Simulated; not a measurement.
# Si27C27O at 3 levels of theory: results, times and hardware

The system is a supercell of composition Si27C27O with a charge of −2 per cell. A run at the HSE06 level (55 atoms, 1×1×1 shifted k mesh) finished in 17 s, on 8 threads of an Intel Xeon 6975P-C (Granite Rapids), building on an earlier run.

Cell: 55 atoms, edges of 9.291 Å, angles of 60°, 10.31 Å³ per atom. Single points with forces, run with an electronic-structure code. Settings: no spin polarisation. Each run used 8 threads of an Intel Xeon 6975P-C (Granite Rapids).
- PBE (plane waves to 420 eV with PAW (an earlier set); 2×2×2 shifted mesh; started from an earlier run; also populations and analysis of states): 3.2 s; gap 1.91 eV, largest force 0.008 eV/Å
- r²SCAN (plane waves to 500 eV with PAW (an earlier set); 2×2×2 shifted mesh): 7.7 s; gap 2.28 eV, largest force 0.379 eV/Å
- HSE06 (plane waves to 420 eV with PAW (an earlier set); 1×1×1 shifted mesh; started from an earlier run; also populations and analysis of states): 17 s; gap 3.48 eV, largest force 0.366 eV/Å

No ratio to PBE is drawn for r²SCAN or HSE06, since the runs differ in settings.

The HSE06 run was launched with `dft run input.yaml --threads 8 --pin off --max-ram 18841MiB --backend cpu --events-out ev --progress --plain --runs-dir out`.

Each time is the wall time of a single run on a shared host, where other jobs can slow it. The program was a development build of December 2026, and later builds may differ in speed. Gaps lie between the cell's highest filled and lowest empty level on the k mesh. The 1×1×1 mesh is coarse, and a denser one would cost more. The results hold for the settings shown, and need not be converged.
